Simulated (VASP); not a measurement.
# Si5C3 at 2 levels of theory: results, times and hardware

The system is a crystal of composition Si5C3. A run at the r²SCAN level (8 atoms, 12×12×4 k mesh) needed 12 min in VASP, with 1 MPI rank on an AMD EPYC (Zen 5).

Cell: 8 atoms, space group P3m1, edges of 3.176, 3.176 and 11.212 Å, angles of 90°, 90° and 120°, 12.24 Å³ per atom. Single points with forces and stress, computed with VASP 6.6.1. Settings: a 12×12×4 k mesh; no spin polarisation.

| Method | Basis | Gap (eV) | Pressure (GPa) | Largest force (eV/Å) | Wall time | Hardware | Notes |
| --- | --- | --- | --- | --- | --- | --- | --- |
| PBE | PAW (C, Si), 520 eV | none | −0.1 | 0.016 | 1.9 min | 1 MPI rank, Intel Xeon Platinum 8559C (Emerald Rapids) |  |
| r²SCAN | PAW (C, Si), 660 eV | none | −2.7 | 0.447 | 12 min | 1 MPI rank, AMD EPYC (Zen 5) | also fields on a grid |

No ratio is drawn from the two times, since the runs differ in hardware and settings. The time of r²SCAN includes a first step with PBE, which took 2.4 min.

Each step of the r²SCAN run was launched with `mpirun -np 1 vasp_std > vasp.out`.

Times are wall-clock times, each measured once on a shared host, where other jobs can slow it. Results belong to these settings; their convergence is not shown here.
